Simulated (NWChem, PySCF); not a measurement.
# What HF cost for CH5AlFNSi

CH5AlFNSi (SMILES FC1N[SiH]1[AlH2]) has 10 atoms, and is taken here as neutral and with spin multiplicity 1.

Neighbour distances include: Al–Si 2.43 Å, Si–N 1.75 Å, Si–C 1.88 Å, C–F 1.37 Å. Single points with forces, computed with NWChem 7.3.0. Each one ran with 1 thread of an AMD EPYC 7B13 (Zen 3).
- HF (3-21G, 63 functions): 6.3 s; energy −721.50723 hartree, HOMO–LUMO gap 9.76 eV, dipole 4.31 D
- B3LYP (6-31G*, 93 functions; Cartesian functions): 38 s; energy −727.56965 hartree, HOMO–LUMO gap 4.09 eV, dipole 2.71 D

No cost ratio is given, since the runs differ in settings.

The geometry is the same as above. Single point, computed with PySCF 2.14.0. Settings: def2-SVP (103 functions). Result: HOMO–LUMO gap 7.77 eV.

The GW gap is that between quasiparticle levels.

The G₀W₀@TPSSh/def2-SVP run was launched with `OMP_NUM_THREADS=1 python calc.py`.

Times are wall-clock times, each measured once on a host shared with other jobs, which makes it rough. Results belong to these settings; their convergence is not shown here.
